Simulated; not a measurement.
# What PBE and HSE06 cost for NaHO

The system is a periodic cell of composition NaHO. A run at the HSE06 level (6 atoms, 4×4×4 k mesh) finished in 49 s, on 4 threads of an Arm Neoverse N1. Every run below took under five minutes.

Cell: 6 atoms, edges of 3.437, 3.351 and 5.418 Å, angles of 90°, 108.2° and 90°, 9.88 Å³ per atom. Single points with forces, stress and bands on a path, computed with an electronic-structure code. Settings: no spin polarisation. Each run used 4 threads of an Arm Neoverse N1.

| Method | Basis | k mesh | Gap (eV) | Pressure (GPa) | Largest force (eV/Å) | Wall time | Notes |
| --- | --- | --- | --- | --- | --- | --- | --- |
| PBE | PAW, 420 eV | 8×8×6 | 3.57 | 3.1 | 0.450 | 8.9 s |  |
| r²SCAN | PAW, 500 eV | 8×8×6 | 4.21 | 0.0 | 0.001 | 20 s | also fields on a grid |
| HSE06 | PAW, 420 eV | 4×4×4 | 5.31 | 0.5 | 0.204 | 49 s |  |
| PBE0 | PAW, 420 eV | 4×4×4 | 6.05 | 0.5 | 0.205 | 47 s | also fields on a grid |
| r²SCAN0 | PAW, 500 eV | 4×4×4 | 6.44 | −1.5 | 0.451 | 65 s |  |

No ratio to PBE is drawn for the higher levels, since the runs differ in settings.

Starting cell: 6 atoms, edges of 3.509, 3.410 and 5.524 Å, angles of 90°, 108.3° and 90°, 10.46 Å³ per atom. Relaxations of cell and atoms, run with an electronic-structure code. Settings: an 8×8×4 k mesh; no spin polarisation. Hardware for each run: 4 threads of an Arm Neoverse N1.

| Method | Basis | Relaxed volume (Å³/atom) | Gap (eV) | Wall time |
| --- | --- | --- | --- | --- |
| PBEsol | PAW, 420 eV | 9.71 | 3.51 | 38 s |
| r²SCAN | PAW, 500 eV | 9.88 | 4.21 | 62 s |

No cost ratio is given, since the runs differ in settings.

The HSE06 run was launched with `dft run input.yaml --threads 4 --pin off --max-ram 5529MiB --backend cpu --events-out ev --progress --plain --runs-dir out`.

Each time is the wall time of a single run on a host shared with other jobs, which makes it rough. The times of the program are those of a development build of December 2026. Gaps are read on the k mesh, which can miss the band edges. The results hold for the settings shown, and need not be converged.
